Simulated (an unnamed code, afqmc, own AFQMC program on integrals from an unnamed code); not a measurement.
# What PBE and CCSDT(Q) cost for AlNH2

AlNH2 has 4 atoms, and is taken here as neutral and with spin multiplicity 1. A run at the CCSDT(Q)/cc-pVTZ level (92 basis functions) took 9.0 s in the unnamed code, on one NVIDIA H100 GPU and 2 threads of an AMD EPYC 7R13 (Zen 3).

Neighbour distances: Al–N 1.81 Å, Al–H 1.58 Å. Single points, computed with the unnamed code.

| Method | Basis | Energy (hartree) | Correlation energy (hartree) | Wall time | Hardware | Notes |
| --- | --- | --- | --- | --- | --- | --- |
| LDA | cc-pVTZ (92 functions) | −296.70882 | – | 6.5 s | 1 thread, AMD EPYC 7R13 (Zen 3) | unrestricted |
| PBE | cc-pVTZ (92 functions) | −298.04458 | – | 16 s | 1 thread, AMD EPYC 7R13 (Zen 3) | unrestricted |
| r²SCAN | cc-pVTZ (92 functions) | −298.20160 | – | 33 s | 1 thread, AMD EPYC 7R13 (Zen 3) | unrestricted |
| HF | cc-pVTZ (92 functions) | −297.46104 | – | 4.5 s | 1 thread, AMD EPYC 7R13 (Zen 3) | unrestricted |
| B3LYP | cc-pVTZ (92 functions) | −298.28533 | – | 7.5 s | 1 thread, AMD EPYC 7R13 (Zen 3) | unrestricted |
| PBE0 | cc-pVTZ (92 functions) | −298.07409 | – | 7.0 s | 1 thread, AMD EPYC 7R13 (Zen 3) | unrestricted |
| ωB97M-V | cc-pVTZ (92 functions) | −298.21207 | – | 31 s | 1 thread, AMD EPYC 7R13 (Zen 3) | unrestricted |
| B2PLYP | cc-pVTZ (92 functions) | −298.09648 | – | 12 s | 1 thread, AMD EPYC 7R13 (Zen 3) | 6 frozen orbitals; unrestricted |
| RPA@PBE | cc-pVTZ (92 functions) | −297.86453 | −0.43761 | 21 s | 1 thread, AMD EPYC 7R13 (Zen 3) | 6 frozen orbitals; unrestricted |
| CCSD(T) | def2-TZVPP (101 functions) | −297.68602 | −0.27960 | 4.8 s | 1 thread, AMD EPYC 7R13 (Zen 3) | 6 frozen orbitals |
| CCSD(T) | def2-QZVPP (187 functions) | −297.71224 | −0.29586 | 8.0 s | 1 × NVIDIA H100 + 2 threads, AMD EPYC 7R13 (Zen 3) | 6 frozen orbitals |
| CCSDT(Q) | cc-pVTZ (92 functions) | −297.69060 | −0.28441 | 9.0 s | 1 × NVIDIA H100 + 2 threads, AMD EPYC 7R13 (Zen 3) | 6 frozen orbitals |
| CCSDTQ | 6-31G (26 functions) | −297.46217 | −0.14843 | 24 s | 1 thread, AMD EPYC 7R13 (Zen 3) | 6 frozen orbitals |
| full CI | 6-31G (26 functions) | −297.46221 | – | 35 s | 1 × NVIDIA H100 + 2 threads, AMD EPYC 7R13 (Zen 3) | 6 frozen orbitals |

No ratio to PBE/cc-pVTZ is drawn for the higher levels, because of different hardware or settings or searches for a lower state. ⟨S²⟩ of the unrestricted determinant reaches 1.00, against 0.00 for a pure spin state. A busy host probably lengthened the run of full CI/6-31G.

The geometry is the same as above. Single point, run with afqmc (an in-house AFQMC program). Settings: cc-pVDZ (42 functions); 10 correlated electrons; integrals made beforehand. AFQMC/CISD (phaseless, with the CISD trial state; statistical error 0.53 millihartree) result: energy −297.61038 hartree.

Another geometry was used too. Neighbour distances: Al–N 1.88 Å, Al–H 1.58 Å. Single points, computed with the unnamed code. Each one ran with 1 thread of an Arm Neoverse V2.

| Method | Basis | Energy (hartree) | Correlation energy (hartree) | Wall time | Notes |
| --- | --- | --- | --- | --- | --- |
| PBE | cc-pVDZ (42 functions) | −298.01434 | – | 7.5 s | unrestricted |
| MP2 | def2-SVP (42 functions) | −297.42621 | −0.17860 | 0.24 s | 6 frozen orbitals; no search from other starts; also forces |

No ratio is drawn from the two times, since the runs differ in settings. ⟨S²⟩ of the unrestricted determinant reaches 0.97, against 0.00 for a pure spin state.

The CCSDT(Q)/cc-pVTZ run was launched with `dft run in.yaml --threads 2 --pin off --events-out ev --progress --plain --max-ram 16896MiB --backend cuda --devices 0, --max-vram 18GiB`.

Times are wall-clock times, each measured once on a host shared with other jobs, which makes it rough. Other jobs may have used the GPU too. The unnamed code was a development build of December 2026, and later builds may differ in speed. Unless noted, its times include a search for a lower state from other starts. Results belong to these settings; their convergence is not shown here.
